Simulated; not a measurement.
# C2H7B5: results and run times by method

C2H7B5 has 14 atoms, and is taken here as neutral and with spin multiplicity 1. A run at the CCSD(T)/def2-SVP level (133 basis functions) finished in 14 s, on 4 threads of an Arm Neoverse V2, building on an earlier run. Every run below took under a minute.

Neighbour distances: B–C 1.74 Å, B–B 1.64 Å, C–H 1.10 Å, B–H 1.20 Å. Single points, run with an electronic-structure code. Settings: no search from other starts; started from an earlier run. Hardware for each run: 4 threads of an Arm Neoverse V2.

| Method | Basis | Energy (hartree) | Correlation energy (hartree) | HOMO–LUMO gap (eV) | Wall time | Notes |
| --- | --- | --- | --- | --- | --- | --- |
| PBE-D4 | def2-TZVP (259 functions) | −204.39270 | – | 5.97 | 3.7 s | also forces |
| revPBE-D4 | def2-TZVP (259 functions) | −204.68312 | – | 5.99 | 3.1 s |  |
| r²SCAN-D4 | def2-TZVP (259 functions) | −204.56531 | – | 6.67 | 6.0 s |  |
| HF | def2-TZVP (259 functions) | −203.17792 | – | 12.86 | 2.1 s |  |
| B3LYP-D4 | def2-TZVP (259 functions) | −204.71316 | – | 7.46 | 4.4 s |  |
| PBE0-D4 | def2-TZVP (259 functions) | −204.43566 | – | 7.89 | 4.0 s |  |
| MP2 | def2-TZVP (259 functions) | −204.06081 | −0.88288 | – | 4.3 s | 7 frozen orbitals |
| CCSD(T) | def2-SVP (133 functions) | −203.80376 | −0.83147 | – | 14 s | 7 frozen orbitals |

No ratio to PBE-D4/def2-TZVP is drawn for the higher levels, since the runs differ in settings.

The CCSD(T)/def2-SVP run was launched with `dft run in.yaml --threads 4 --pin off --events-out ev --progress --plain --max-ram 4787MiB`.

Each time is the wall time of a single run on a shared host, where other jobs can slow it. The times of the program are those of a development build of December 2026. Results belong to these settings; their convergence is not shown here.
